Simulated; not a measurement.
# CH5FSSn: results and run times by method

CH5FSSn (SMILES [CH3][Sn-]([F])[SH2+]) has 9 atoms, and is taken here as neutral and with spin multiplicity 1. A run at the CCSD(T)/def2-SVP level (97 basis functions) finished in 8.7 s, on 2 threads of an Intel Xeon Platinum 8375C (Ice Lake). Every run below took under ten seconds.

Neighbour distances include: Sn–S 2.89 Å, Sn–F 2.08 Å, Sn–C 2.23 Å, S–H 1.36 to 1.42 Å. Single points, computed with an electronic-structure code. Settings: core potential. Hardware for each run: 2 threads of an Intel Xeon Platinum 8375C (Ice Lake).
- PBE0 (def2-TZVPD, 224 functions; also forces): 8.4 s; energy −753.28285 hartree, HOMO–LUMO gap 4.78 eV, dipole 2.28 D
- MP2 (def2-TZVPP, 224 functions; 11 frozen orbitals): 6.3 s; energy −752.14637 hartree, correlation energy −0.95209 hartree
- CCSD(T) (def2-SVP, 97 functions; 11 frozen orbitals): 8.7 s; energy −751.52412 hartree, correlation energy −0.64714 hartree

No ratio to PBE0/def2-TZVPD is drawn for MP2/def2-TZVPP or CCSD(T)/def2-SVP, since the runs differ in settings.

Another geometry was used too. Neighbour distances include: Sn–S 2.88 Å, Sn–F 2.09 Å, Sn–C 2.28 Å, S–H 1.32 Å. Single point, run with an electronic-structure code. Settings: def2-SVP (97 functions); no search from other starts; core potential. r²SCAN-D4 took 1.4 s on 2 threads of an Intel Xeon Platinum 8375C (Ice Lake). Result: energy −753.22571 hartree.

The CCSD(T)/def2-SVP run was launched with `dft run input.yaml --threads 2 --pin off --max-ram 4350MiB --events-out events.jsonl --progress --plain --runs-dir runs`.

Times are wall-clock times, each measured once on a shared host, where other jobs can slow it. The program was a development build of December 2026, and later builds may differ in speed. Unless noted, its times include a search for a lower state from other starts. The results hold for the settings shown, and need not be converged.
